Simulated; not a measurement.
# What r²SCAN and ωB97X cost for CH8ClNSi2

CH8ClNSi2 has 13 atoms, and is taken here with a charge of −1 and with spin multiplicity 2. A run at the ωB97X/cc-pVTZ level (274 basis functions) took 2.5 min, on 4 threads of an Intel Xeon Platinum 8488C (Sapphire Rapids). Every run below took under five minutes.

Neighbour distances include: Si–Cl 2.09 Å, Si–Si 2.34 Å, Si–N 1.71 Å, Si–C 1.86 Å. Single point, computed with an electronic-structure code. Settings: cc-pVTZ (274 functions); restricted open-shell. ωB97X took 2.5 min on 4 threads of an Intel Xeon Platinum 8488C (Sapphire Rapids). Result: energy −1136.92278 hartree.

Another geometry was used too. Neighbour distances include: Si–Cl 1.97 Å, Si–Si 2.59 Å, Si–N 2.03 Å, Si–C 1.73 Å. The geometry need not be a minimum. Single point, computed with an electronic-structure code. Settings: def2-TZVPP (300 functions); unrestricted. r²SCAN-D3(BJ)-ATM took 29 s on 4 threads of an Intel Xeon Platinum 8488C (Sapphire Rapids). Result: energy −1136.60486 hartree.

The ωB97X/cc-pVTZ run was launched with `dft run in.yaml --threads 4 --pin off --events-out ev --progress --plain --max-ram 10444MiB`.

Each time is the wall time of a single run on a shared host, where other jobs can slow it. The times of the program are those of a development build of December 2026. Unless noted, its times include a search for a lower state from other starts. Results belong to these settings; their convergence is not shown here.
